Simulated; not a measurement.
# What PBE and RPA@PBE cost for C16H36Si16

C16H36Si16 has 68 atoms, and is taken here as neutral and with spin multiplicity 1. A run at the RPA@PBE/def2-SVP level (692 basis functions) took 11 s, on one NVIDIA H100 GPU and 4 threads of an AMD EPYC 7R13 (Zen 3), building on an earlier run. Every run below took under a minute.

Neighbour distances: Si–C 1.89 to 1.92 Å, Si–H 1.51 Å, C–H 1.11 Å. Single points, run with an electronic-structure code. Settings: no search from other starts. Hardware for each run: one NVIDIA H100 GPU and 4 threads of an AMD EPYC 7R13 (Zen 3).

| Method | Basis | Energy (hartree) | Correlation energy (hartree) | HOMO–LUMO gap (eV) | Wall time | Notes |
| --- | --- | --- | --- | --- | --- | --- |
| PBE-D4 | def2-TZVP (1304 functions) | −5261.10659 | – | 4.62 | 9.0 s | density fitting; started from an earlier run |
| r²SCAN-D4 | def2-SVP (692 functions) | −5261.22138 | – | 5.27 | 5.0 s | density fitting; started from an earlier run |
| HF | 6-31G (424 functions) | −5249.06226 | – | 12.66 | 2.6 s | density fitting |
| B3LYP-D4 | 6-31G (424 functions) | −5263.33229 | – | 6.68 | 4.3 s | density fitting |
| PBE0-D4 | def2-TZVP (1304 functions) | −5261.68154 | – | 6.50 | 11 s | density fitting; started from an earlier run |
| B2PLYP | def2-SVP (692 functions) | −5259.09119 | – | – | 7.0 s | 96 frozen orbitals; density fitting; started from an earlier run |
| MP2 | def2-SVP (692 functions) | −5252.08868 | −3.75998 | – | 10 s | 96 frozen orbitals; started from an earlier run |
| RPA@PBE | def2-SVP (692 functions) | −5254.27962 | −6.25915 | – | 11 s | 96 frozen orbitals; started from an earlier run |

No ratio to PBE-D4/def2-TZVP is drawn for the higher levels, because of different settings or a start from an earlier run.

The RPA@PBE/def2-SVP run was launched with `dft run in.yaml --threads 4 --pin off --events-out ev --progress --plain --max-ram 46080MiB --backend cuda --devices 0, --max-vram 37GiB`.

Each time is the wall time of a single run on a shared host, where other jobs can slow it. Other jobs may have used the GPU too. The times of the program are those of a development build of December 2026. The results hold for the settings shown, and need not be converged.
